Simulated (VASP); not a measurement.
# Tl3BSn at 2 levels of theory: results, times and hardware

The system is a crystal of composition Tl3BSn. A run at the PBE0 level (5 atoms, 2×2×2 k mesh) needed 27 min in VASP, with 1 MPI rank on an Intel Xeon Platinum 8488C (Sapphire Rapids).

Cell: 5 atoms, space group Pm-3m, edges of 5.024 Å, angles of 90°, 25.37 Å³ per atom. Single points, computed with VASP 6.6.1. Settings: no spin polarisation.
- PBE (plane waves to 500 eV with PAW (B, Sn_d, Tl_d); 7×7×7 mesh): 58 s with 1 MPI rank on an AMD EPYC (Zen 5); no gap, pressure 0.9 GPa
- PBE0 (plane waves to 420 eV with PAW (B, Sn_d, Tl_d); 2×2×2 mesh): 27 min with 1 MPI rank on an Intel Xeon Platinum 8488C (Sapphire Rapids); no gap, pressure −1.0 GPa

No cost ratio is given, since the runs differ in hardware and settings. The time of PBE0 includes a first step with PBE, which took 8.9 s.

Each step of the PBE0 run was launched with `mpirun -np 1 vasp_std > vasp.out`.

Times are wall-clock times, each measured once on a host shared with other jobs, which makes it rough. The 2×2×2 mesh is coarse, and a denser one would cost more. Results belong to these settings; their convergence is not shown here.
